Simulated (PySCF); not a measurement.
# C10H18: results and run times by method

C10H18 (SMILES C=CC(CC)C(C=C)CC) has 28 atoms, and is taken here as neutral and with spin multiplicity 1. An NMR calculation at the PBE0/6-31G* level (176 basis functions) needed 25 s in PySCF, on 1 thread of an Intel Xeon 6975P-C (Granite Rapids). Every run below took under a minute.

Neighbour distances: C–C 1.32 to 1.55 Å, C–H 1.08 to 1.10 Å. NMR calculation, run with PySCF 2.14.0 (with in-house routines). Settings: 6-31G* (176 functions); density fitting. PBE0 took 25 s on 1 thread of an Intel Xeon 6975P-C (Granite Rapids). Result: mean C shielding 127.3 ppm, mean H shielding 29.71 ppm, HOMO–LUMO gap 7.55 eV.

Neighbour distances: C–C 1.32 to 1.55 Å, C–H 1.08 to 1.10 Å. Single point, computed with PySCF 2.14.0 (with in-house routines). Settings: 6-31G* (176 functions); density fitting. revPBE took 27 s on 1 thread of an Intel Xeon 6975P-C (Granite Rapids). Result: energy −391.71606 hartree, HOMO–LUMO gap 5.34 eV.

Each time is the wall time of a single run on a host shared with other jobs, which makes it rough. The results hold for the settings shown, and need not be converged.
